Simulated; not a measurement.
# Timings for LiBaB3S6: r²SCAN, HSE06 and more

The system is a periodic cell of composition LiBaB3S6. A run at the HSE06 level (22 atoms, 2×2×2 k mesh) finished in 7.2 min, on 6 threads of an Arm Neoverse V1. Every run below took under ten minutes.

Cell: 22 atoms, space group Cc, edges of 8.797, 8.797 and 8.281 Å, angles of 113.5°, 113.5° and 60.6°, 22.51 Å³ per atom. Single points with forces, stress, DOS, Bader charges, populations and fields on a grid, run with an electronic-structure code. Settings: no spin polarisation. Each one ran with 6 threads of an Arm Neoverse V1.

| Method | Basis | k mesh | Gap (eV) | Pressure (GPa) | Largest force (eV/Å) | Wall time | Notes |
| --- | --- | --- | --- | --- | --- | --- | --- |
| r²SCAN | PAW (an earlier set), 500 eV | 4×4×4 | 3.20 | 0.0 | 0.008 | 3.6 min | also bands on a path |
| HSE06 | PAW (an earlier set), 420 eV | 2×2×2 | 3.95 | −0.2 | 0.139 | 7.2 min | also bands on a path |
| PBE0 | PAW (an earlier set), 420 eV | 2×2×2 | 4.68 | −0.2 | 0.144 | 3.0 min |  |

No ratio to r²SCAN is drawn for HSE06 or PBE0, since the runs differ in settings.

Starting cell: 22 atoms, space group Cc, edges of 8.752, 8.752 and 8.179 Å, angles of 113.5°, 113.5° and 60.5°, 22.00 Å³ per atom. Relaxation of cell and atoms, run with an electronic-structure code. Settings: plane waves to 500 eV with PAW (an earlier set); a 2×2×2 k mesh; no spin polarisation. r²SCAN took 67 s on 6 threads of an Arm Neoverse V1. Result: relaxed volume 22.51 Å³/atom, gap 3.24 eV.

The HSE06 run was launched with `dft run input.yaml --threads 6 --pin off --max-ram 14336MiB --backend cpu --events-out ev --progress --plain --runs-dir out`.

Times are wall-clock times, each measured once on a host shared with other jobs, which makes it rough. The program was a development build of December 2026, and later builds may differ in speed. Gaps are read on the k mesh, which can miss the band edges. The results hold for the settings shown, and need not be converged.
